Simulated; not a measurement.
How long does r²SCAN take for CHBrF2?

CHBrF2 (SMILES Br.F[C]F) has 5 atoms, and is taken here as neutral and with spin multiplicity 1. A run at the r²SCAN-D4/def2-SVP level (79 basis functions) needed 3.9 s, on 1 thread of an AMD EPYC (Zen 3).

Neighbour distances: C–F 1.32 Å, Br–H 1.41 Å. No bond of normal length joins CF2 and HBr, which come within 2.45 Å. Single points, run with an electronic-structure code. Hardware for each run: 1 thread of an AMD EPYC (Zen 3).

Method     Basis                    Energy (hartree)  Wall time  Notes
r²SCAN-D4  def2-SVP (79 functions)  −2811.82730       3.9 s      no search from other starts
HF         STO-3G (34 functions)    −2778.61603       0.86 s

No cost ratio is given, since the runs differ in settings.

The r²SCAN-D4/def2-SVP run was launched with:
    dft run input.yaml --threads 1 --pin off --max-ram 2610MiB --events-out events.jsonl --progress --plain --runs-dir runs

Each time is the wall time of a single run on a host shared with other jobs, which makes it rough. The times of the program are those of a development build of December 2026. Unless noted, its times include a search for a lower state from other starts. Results belong to these settings; their convergence is not shown here.
